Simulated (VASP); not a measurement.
# How long does r²SCAN take for CsOI?

The system is a crystal of composition CsOI. A run at the r²SCAN level (6 atoms, 8×8×4 k mesh) took 7.6 min in VASP, with 1 MPI rank on an Intel Xeon Platinum 8488C (Sapphire Rapids).

Cell: 6 atoms, space group P4/nmm, edges of 4.378, 4.378 and 10.047 Å, angles of 90°, 32.10 Å³ per atom. Single point with forces and stress, computed with VASP 6.6.1. Settings: plane waves to 520 eV with PAW (Cs_sv, I, O); an 8×8×4 k mesh; no spin polarisation. LDA took 5.1 min with 1 MPI rank on an Intel Xeon Platinum 8488C (Sapphire Rapids). Result: no gap, pressure −0.3 GPa, largest force 1.394 eV/Å.

The forces show that the atoms are well away from equilibrium. A busy host probably lengthened the run of LDA.

Another cell: 6 atoms, space group P4/nmm, edges of 4.275, 4.275 and 9.811 Å, angles of 90°, 29.89 Å³ per atom. Single point with forces, stress and populations, computed with VASP 6.6.1. Settings: plane waves to 520 eV with PAW (Cs_sv, I, O); an 8×8×4 k mesh; no spin polarisation. r²SCAN took 7.6 min with 1 MPI rank on an Intel Xeon Platinum 8488C (Sapphire Rapids). Result: no gap, pressure 4.9 GPa, largest force 1.541 eV/Å.

The forces show that the atoms are well away from equilibrium. The time of r²SCAN includes a first step with PBE, which took 2.4 min.

Each step of the r²SCAN run was launched with `mpirun -np 1 vasp_std > vasp.out`.

Times are wall-clock times, each measured once on a host shared with other jobs, which makes it rough. Results belong to these settings; their convergence is not shown here.
